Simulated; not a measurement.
Timings for TiSe2: PBE and r²SCAN

The system is a crystal of composition TiSe2. A run at the r²SCAN level (6 atoms, 4×4×8 k mesh) finished in 14 s, on 2 threads of an Arm Neoverse V2. Every run below took under a minute.

Cell: 6 atoms, space group P4_2/mnm, edges of 6.171, 6.171 and 3.585 Å, angles of 90°, 22.76 Å³ per atom. Single points with forces, stress and bands on a path, run with an electronic-structure code. Settings: a 4×4×8 k mesh; no spin polarisation. Each run used 2 threads of an Arm Neoverse V2.

Method  Basis        Gap (eV)  Pressure (GPa)  Largest force (eV/Å)  Wall time
PBE     PAW, 420 eV  none      0.8             0.104                 6.1 s
r²SCAN  PAW, 500 eV  none      −0.1            0.017                 14 s

No cost ratio is given, since the runs differ in settings.

The r²SCAN run was launched with:
    dft run input.yaml --threads 2 --pin off --max-ram 3686MiB --backend cpu --events-out ev --progress --plain --runs-dir out

Times are wall-clock times, each measured once on a shared host, where other jobs can slow it. The times of the program are those of a development build of December 2026. The results hold for the settings shown, and need not be converged.
